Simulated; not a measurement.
# C40H34S8: results and run times by method

C40H34S8 (SMILES Cc1csc(-c2sc(-c3sc(-c4sc(-c5sc(-c6sc(-c7sc(-c8sccc8C)cc7C)cc6C)cc5C)cc4C)cc3C)cc2C)c1) has 82 atoms, and is taken here as neutral and with spin multiplicity 3, which need not be its ground state. A run at the PBE0-D4/def2-SVP level (874 basis functions) took 23 s, on one NVIDIA H100 GPU and 4 threads of an AMD EPYC 7R13 (Zen 3). Every run below took under a minute.

Neighbour distances: C–S 1.73 to 1.76 Å, C–C 1.38 to 1.50 Å, C–H 1.10 to 1.11 Å. Single points, run with an electronic-structure code. Settings: def2-SVP (874 functions); unrestricted; no search from other starts; density fitting. Each one ran with one NVIDIA H100 GPU and 4 threads of an AMD EPYC 7R13 (Zen 3).

| Method | Energy (hartree) | Wall time | Notes |
| --- | --- | --- | --- |
| PBE-D4 | −4724.97803 | 13 s | started from an earlier run |
| PBE0-D4 | −4725.34655 | 23 s |  |

No ratio is drawn from the two times, since the runs differ in settings.

The PBE0-D4 run was launched with `dft run in.yaml --threads 4 --pin off --events-out ev --progress --plain --max-ram 46080MiB --backend cuda --devices 0, --max-vram 37GiB`.

Times are wall-clock times, each measured once on a host shared with other jobs, which makes it rough. Other jobs may have used the GPU too. The program was a development build of December 2026, and later builds may differ in speed. The results hold for the settings shown, and need not be converged.
